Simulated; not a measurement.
# The cost of calculations on C2H8GaN

C2H8GaN (SMILES C[NH][GaH][CH3]) has 12 atoms, and is taken here as neutral and with spin multiplicity 3, which need not be its ground state. A run at the ωB97M-V/cc-pVTZ level (245 basis functions) finished in 21 s, on 4 threads of an AMD EPYC 7B13 (Zen 3). Every run below took under a minute.

Neighbour distances include: Ga–N 1.82 Å, Ga–C 1.96 Å, C–N 1.44 Å, Ga–H 1.57 Å. Single point with forces, run with an electronic-structure code. Settings: cc-pVTZ (245 functions); unrestricted; scalar-relativistic. ωB97M-V took 21 s on 4 threads of an AMD EPYC 7B13 (Zen 3). Result: energy −2075.47456 hartree, dipole 6.78 D.

Another geometry was used too. Neighbour distances include: Ga–N 1.88 Å, Ga–C 2.05 Å, C–N 1.46 Å, Ga–H 1.52 Å. The geometry need not be a minimum. Single point with forces, run with an electronic-structure code. Settings: cc-pVDZ (109 functions); restricted open-shell. PBE0-D3(BJ)-ATM took 6.0 s on 4 threads of an AMD EPYC 7B13 (Zen 3). Result: energy −2060.01986 hartree, dipole 6.83 D.

The ωB97M-V/cc-pVTZ run was launched with `dft run in.yaml --threads 4 --pin off --events-out ev --progress --plain --max-ram 10444MiB`.

Each time is the wall time of a single run on a shared host, where other jobs can slow it. The program was a development build of December 2026, and later builds may differ in speed. Unless noted, its times include a search for a lower state from other starts. The results hold for the settings shown, and need not be converged.
